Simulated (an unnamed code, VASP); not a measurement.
# TaN at 5 levels of theory: results, times and hardware

The system is a crystal of composition TaN. A run at the B3LYP level (6 atoms, 4×4×5 k mesh) took 41 s in the unnamed code, on 2 threads of an Intel Xeon at 2.7 GHz.

Cell: 6 atoms, space group P-62m, edges of 5.196, 5.196 and 2.911 Å, angles of 90°, 90° and 120°, 11.34 Å³ per atom. Single points with forces and stress, run with the unnamed code. Settings: no spin polarisation.

| Method | Basis | k mesh | Gap (eV) | Pressure (GPa) | Largest force (eV/Å) | Wall time | Hardware | Notes |
| --- | --- | --- | --- | --- | --- | --- | --- | --- |
| PBE | PAW, 420 eV | 6×6×9 | none | 4.9 | 0.041 | 16 s | 1 thread, Intel Xeon at 2.3 GHz | also bands on a path |
| PBEsol | PAW, 420 eV | 6×6×9 | none | −3.8 | 0.017 | 16 s | 1 thread, Intel Xeon at 2.3 GHz | also bands on a path |
| r²SCAN | PAW, 500 eV | 6×6×9 | none | 0.3 | 0.031 | 29 s | 1 thread, Intel Xeon at 2.3 GHz | also bands on a path |
| B3LYP | PAW, 420 eV | 4×4×5 | none | 7.3 | 0.042 | 41 s | 2 threads, Intel Xeon at 2.7 GHz |  |
| HSE06 | PAW, 500 eV | 6×6×8 | none | −2.7 | 0.028 | 1.9 min | 2 threads, Intel Xeon 6975P-C (Granite Rapids) | also Bader charges and fields on a grid |

No ratio to PBE is drawn for r²SCAN, B3LYP or HSE06, since the runs differ in hardware or settings.

The starting cell is the same as above. Relaxations of cell and atoms, computed with VASP 6.6.1. Settings: plane waves to 600 eV with PAW (N, Ta_pv); no spin polarisation.

| Method | k mesh | Relaxed volume (Å³/atom) | Gap (eV) |
| --- | --- | --- | --- |
| PBEsol | 7×7×11 | 11.24 | none |
| r²SCAN | 6×6×9 | 11.42 | none |

The B3LYP run was launched with `dft run input.yaml --threads 2 --pin off --max-ram 5632MiB --backend cpu --events-out ev --progress --plain --runs-dir out`.

Each time is the wall time of a single run on a host shared with other jobs, which makes it rough. The times of the unnamed code are those of a development build of December 2026. The results hold for the settings shown, and need not be converged.
